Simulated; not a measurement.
# Si2H4S: results and run times by method

Si2H4S has 7 atoms, and is taken here as neutral and with spin multiplicity 1. A run at the CCSD(T)/def2-TZVPP level (182 basis functions) needed 24 s, on 2 threads of an Arm Neoverse V1. Every run below took under a minute.

Neighbour distances: Si–S 2.27 to 2.31 Å, S–H 1.34 Å, Si–H 1.52 to 1.69 Å. Single points, run with an electronic-structure code. Settings: def2-TZVPP (182 functions). Each one ran with 2 threads of an Arm Neoverse V1.

| Method | Energy (hartree) | Correlation energy (hartree) | HOMO–LUMO gap (eV) | Wall time | Notes |
| --- | --- | --- | --- | --- | --- |
| PBE-D4 | −979.10658 | – | – | 1.9 s |  |
| r²SCAN-D4 | −979.48437 | – | – | 4.0 s |  |
| B3LYP-D4 | −979.64053 | – | – | 2.5 s |  |
| PBE0-D4 | −979.18960 | – | 5.21 | 2.6 s |  |
| ωB97M-V | −979.49665 | – | – | 8.5 s |  |
| CCSD(T) | −978.19338 | −0.49968 | – | 24 s | 15 frozen orbitals |

At the same numerical settings on the same kind of machine, r²SCAN-D4 took about 2.1 times as long as PBE-D4, ωB97M-V about 4.6 times and CCSD(T) about 13 times.

The CCSD(T) run was launched with `dft run in.yaml --threads 2 --pin off --events-out ev --progress --plain --max-ram 4352MiB`.

Each time is the wall time of a single run on a shared host, where other jobs can slow it. The program was a development build of December 2026, and later builds may differ in speed. Unless noted, its times include a search for a lower state from other starts. Results belong to these settings; their convergence is not shown here.
